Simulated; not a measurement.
# What PBE and MP2 cost for C8H7Cl3O2RuSi

C8H7Cl3O2RuSi has 22 atoms, and is taken here as neutral and with spin multiplicity 3, which need not be its ground state. A run at the MP2/def2-SVP level (278 basis functions) finished in 48 s, on 4 threads of an Arm Neoverse V2, building on an earlier run. Every run below took under a minute.

Neighbour distances include: Ru–Si 2.35 Å, Ru–C 1.87 to 2.37 Å, Si–Cl 2.07 to 2.08 Å, C–O 1.15 to 1.16 Å. Single points, computed with an electronic-structure code. Settings: def2-SVP (278 functions); unrestricted; no search from other starts; core potential; started from an earlier run. Hardware for each run: 4 threads of an Arm Neoverse V2.
- PBE-D4: 19 s; energy −2222.66658 hartree
- r²SCAN-D4: 47 s; energy −2223.55119 hartree
- PBE0-D4: 23 s; energy −2222.76440 hartree
- MP2 (30 frozen orbitals): 48 s; energy −2219.93285 hartree, correlation energy −2.40114 hartree

No ratio to PBE-D4 is drawn for r²SCAN-D4, PBE0-D4 or MP2, because of a start from an earlier run.

The MP2 run was launched with `dft run in.yaml --threads 4 --pin off --events-out ev --progress --plain --max-ram 6963MiB`.

Each time is the wall time of a single run on a shared host, where other jobs can slow it. The program was a development build of December 2026, and later builds may differ in speed. The results hold for the settings shown, and need not be converged.
